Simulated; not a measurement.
# Timings for Si2NH2: HF and r²SCAN

Si2NH2 (SMILES [NH][SiH]=[Si]) has 5 atoms, and is taken here as neutral and with spin multiplicity 2. A run at the r²SCAN-D4/def2-SVP level (60 basis functions) finished in 4.8 s, on 1 thread of an Intel Xeon at 2.5 GHz (Skylake/Cascade Lake). Every run below took under ten seconds.

Neighbour distances: Si–Si 2.25 Å, Si–N 1.63 Å, Si–H 1.49 Å, N–H 1.01 Å. Single points, computed with an electronic-structure code. Settings: unrestricted. Each run used 1 thread of an Intel Xeon at 2.5 GHz (Skylake/Cascade Lake).

| Method | Basis | Energy (hartree) | Wall time | Notes |
| --- | --- | --- | --- | --- |
| r²SCAN-D4 | def2-SVP (60 functions) | −634.50801 | 4.8 s | no search from other starts |
| HF | STO-3G (25 functions) | −625.94276 | 2.8 s |  |

No ratio is drawn from the two times, since the runs differ in settings. ⟨S²⟩ of the unrestricted determinant reaches 1.26, against 0.75 for a pure spin state.

The r²SCAN-D4/def2-SVP run was launched with `dft run input.yaml --threads 1 --pin off --max-ram 2610MiB --events-out events.jsonl --progress --plain --runs-dir runs`.

Each time is the wall time of a single run on a host shared with other jobs, which makes it rough. The program was a development build of December 2026, and later builds may differ in speed. Unless noted, its times include a search for a lower state from other starts. Results belong to these settings; their convergence is not shown here.
